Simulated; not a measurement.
SiBr4 at 2 levels of theory: results, times and hardware

The system is a crystal of composition SiBr4. A run at the r²SCAN level (10 atoms, 4×2×4 k mesh) finished in 67 s, on 1 thread of an Intel Xeon at 2.7 GHz. Every run below took under five minutes.

Starting cell: 10 atoms, space group P2/c, edges of 6.676, 7.774 and 6.566 Å, angles of 90°, 109.3° and 90°, 32.16 Å³ per atom. Relaxation of cell and atoms, computed with an electronic-structure code. Settings: plane waves to 420 eV with PAW; a 2×2×2 k mesh; no spin polarisation. PBE took 2.1 min on 1 thread of an Intel Xeon at 2.7 GHz. Result: relaxed volume 44.70 Å³/atom, gap 3.83 eV.

Another cell: 10 atoms, space group P2/c, edges of 6.659, 11.828 and 7.524 Å, angles of 90°, 110.6° and 90°, 55.49 Å³ per atom. Single point with forces and stress, run with an electronic-structure code. Settings: plane waves to 500 eV with PAW; a 4×2×4 k mesh; no spin polarisation. r²SCAN took 67 s on 1 thread of an Intel Xeon at 2.7 GHz. Result: gap 4.64 eV, pressure −0.6 GPa, largest force 0.278 eV/Å.

The r²SCAN run was launched with:
    dft run input.yaml --threads 1 --pin off --max-ram 2560MiB --backend cpu --events-out ev --progress --plain --runs-dir out

Each time is the wall time of a single run on a host shared with other jobs, which makes it rough. The program was a development build of December 2026, and later builds may differ in speed. Gaps are read on the k mesh, which can miss the band edges. Results belong to these settings; their convergence is not shown here.
